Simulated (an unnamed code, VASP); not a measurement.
# The cost of calculations on SrCaI4

The system is a crystal of composition SrCaI4. A relaxation of cell and atoms at the r²SCAN+rVV10 level (6 atoms, 4×4×4 k mesh) took 46 min in VASP, with 1 MPI rank on an Intel Xeon (Emerald Rapids).

Starting cell: 6 atoms, space group I422, edges of 6.558 Å, angles of 110.6°, 110.6° and 107.2°, 36.14 Å³ per atom. Relaxation of cell and atoms, run with VASP 6.6.1. Settings: plane waves to 550 eV with PAW (Ca_sv, I, Sr_sv); a 4×4×4 k mesh; no spin polarisation. r²SCAN+rVV10 took 46 min with 1 MPI rank on an Intel Xeon (Emerald Rapids). Result: relaxed volume 37.45 Å³/atom, gap 2.30 eV.

The time of r²SCAN+rVV10 includes a first relaxation with PBE, which took 8.2 min.

Starting cell: 6 atoms, space group I4, edges of 7.454 Å, angles of 98.9°, 98.9° and 133.7°, 45.88 Å³ per atom. Relaxation of cell and atoms, computed with the unnamed code. Further output: fields on a grid. Settings: plane waves to 420 eV with PAW; a 4×4×4 k mesh; no spin polarisation; PBEsol. Result: relaxed volume 36.14 Å³/atom, gap 1.80 eV.

Each step of the r²SCAN+rVV10 run was launched with `mpirun -np 1 vasp_std > vasp.out`.

Each time is the wall time of a single run on a host shared with other jobs, which makes it rough. The unnamed code was a development build of December 2026. Gaps are read on the k mesh, which can miss the band edges. Results belong to these settings; their convergence is not shown here.
